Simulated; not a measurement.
Timings for TiAl6: PBE and PBE0

TiAl6 has 7 atoms, and is taken here with a charge of −1 and with spin multiplicity 2. A run at the PBE0-D4/def2-TZVPD level (306 basis functions) needed 76 s, on 4 threads of an Arm Neoverse V1, building on an earlier run. Every run below took under five minutes.

Neighbour distances: Ti–Al 2.59 to 2.61 Å, Al–Al 2.53 to 2.82 Å. Single points, computed with an electronic-structure code. Settings: unrestricted; started from an earlier run. Each run used 4 threads of an Arm Neoverse V1.

Method   Basis                       Energy (hartree)  Wall time  Notes
PBE-D4   def2-SVP (139 functions)    −2302.54805       33 s
PBE0-D4  def2-TZVPD (306 functions)  −2303.27654       76 s       no search from other starts

No ratio is drawn from the two times, since the runs differ in settings. ⟨S²⟩ of the unrestricted determinant reaches 1.49, against 0.75 for a pure spin state.

The PBE0-D4/def2-TZVPD run was launched with:
    dft run in.yaml --threads 4 --pin off --events-out ev --progress --plain --max-ram 4787MiB

Times are wall-clock times, each measured once on a shared host, where other jobs can slow it. The times of the program are those of a development build of December 2026. Unless noted, its times include a search for a lower state from other starts. The results hold for the settings shown, and need not be converged.
